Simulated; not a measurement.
# What PBE and r²SCAN cost for NiGa

The system is a periodic cell of composition NiGa. A relaxation of cell and atoms at the r²SCAN level (2 atoms, 14×14×14 k mesh) took 42 s, on 1 thread of a virtual AMD Turin (Zen 5). Every run below took under a minute.

Starting cell: 2 atoms, edges of 2.868, 2.868 and 2.878 Å, angles of 90°, 11.83 Å³ per atom. Relaxation of cell and atoms, run with an electronic-structure code. Settings: plane waves to 500 eV with PAW; a 14×14×14 k mesh; no spin polarisation. r²SCAN took 42 s on 1 thread of a virtual AMD Turin (Zen 5). Result: relaxed volume 11.92 Å³/atom, no gap.

Starting cell: 2 atoms, edges of 2.922, 2.922 and 2.909 Å, angles of 90°, 12.42 Å³ per atom. Relaxation of cell and atoms, run with an electronic-structure code. Settings: plane waves to 420 eV with PAW; a 20×20×20 k mesh; no spin polarisation. PBE took 50 s on 1 thread of an Intel Xeon 6975P-C (Granite Rapids). Result: relaxed volume 12.45 Å³/atom, no gap.

The r²SCAN run was launched with `dft run input.yaml --threads 1 --pin off --max-ram 2560MiB --backend cpu --events-out ev --progress --plain --runs-dir out`.

Times are wall-clock times, each measured once on a shared host, where other jobs can slow it. The program was a development build of December 2026, and later builds may differ in speed. The results hold for the settings shown, and need not be converged.
